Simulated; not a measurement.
# C4H8GaN: results and run times by method

C4H8GaN has 14 atoms, and is taken here as neutral and with spin multiplicity 1. A run at the CCSD(T)/def2-SVP level (142 basis functions) took 32 s, on 4 threads of an Arm Neoverse V1. Every run below took under a minute.

Neighbour distances include: Ga–C 2.02 Å, C–N 1.16 Å, C–C 1.45 to 1.55 Å, Ga–H 1.57 Å. Single points, run with an electronic-structure code. Each run used 4 threads of an Arm Neoverse V1.

| Method | Basis | Energy (hartree) | Correlation energy (hartree) | Wall time | Notes |
| --- | --- | --- | --- | --- | --- |
| MP2 | def2-TZVPP (315 functions) | −2134.97306 | −1.09213 | 8.7 s | 14 frozen orbitals |
| CCSD(T) | def2-SVP (142 functions) | −2134.39817 | −1.00054 | 32 s | 14 frozen orbitals |

No cost ratio is given, since the runs differ in settings.

The CCSD(T)/def2-SVP run was launched with `dft run input.yaml --threads 4 --pin off --max-ram 7830MiB --events-out events.jsonl --progress --plain --runs-dir runs`.

Each time is the wall time of a single run on a shared host, where other jobs can slow it. The program was a development build of December 2026, and later builds may differ in speed. Unless noted, its times include a search for a lower state from other starts. The results hold for the settings shown, and need not be converged.
